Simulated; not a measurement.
# How long does CCSD(T) take for InHCl?

InHCl has 3 atoms, and is taken here with a charge of −1 and with spin multiplicity 1. A run at the CCSD(T)/def2-TZVPP level (106 basis functions) finished in 4.5 s, on 1 thread of an Arm Neoverse V2. Every run below took under ten seconds.

Neighbour distances: In–Cl 2.57 Å, In–H 1.91 Å. Single points, computed with an electronic-structure code. Settings: def2-TZVPP (106 functions); core potential. Each run used 1 thread of an Arm Neoverse V2.

| Method | Energy (hartree) | Correlation energy (hartree) | Wall time | Notes |
| --- | --- | --- | --- | --- |
| BLYP | −650.99793 | – | 1.3 s |  |
| PBE | −650.85260 | – | 1.2 s |  |
| r²SCAN | −651.08039 | – | 3.3 s |  |
| HF | −649.38026 | – | 0.72 s |  |
| B3LYP | −651.13214 | – | 1.6 s |  |
| PBE0-D4 | −650.88886 | – | 1.6 s |  |
| ωB97M-V | −650.96104 | – | 6.0 s |  |
| B2PLYP | −650.69571 | – | 3.3 s | 9 frozen orbitals |
| MP2 | −649.86306 | −0.48280 | 1.4 s | 9 frozen orbitals |
| RPA@PBE | −650.08709 | −0.73942 | 2.8 s | 9 frozen orbitals |
| CCSD(T) | −649.89755 | −0.51728 | 4.5 s | 9 frozen orbitals |

On like hardware and at like settings, B2PLYP took about 2.8 times as long as PBE, MP2 about 1.2 times and RPA@PBE about 2.4 times. No ratio to PBE is drawn for CCSD(T), since the runs differ in settings. MP2 gives 93 % of the correlation energy of CCSD(T).

The CCSD(T) run was launched with `dft run job.yaml --threads 1 --pin off --max-ram 3480MiB --events-out events.jsonl --progress --plain --runs-dir runs`.

Times are wall-clock times, each measured once on a host shared with other jobs, which makes it rough. The program was a development build of December 2026, and later builds may differ in speed. Unless noted, its times include a search for a lower state from other starts. Results belong to these settings; their convergence is not shown here.
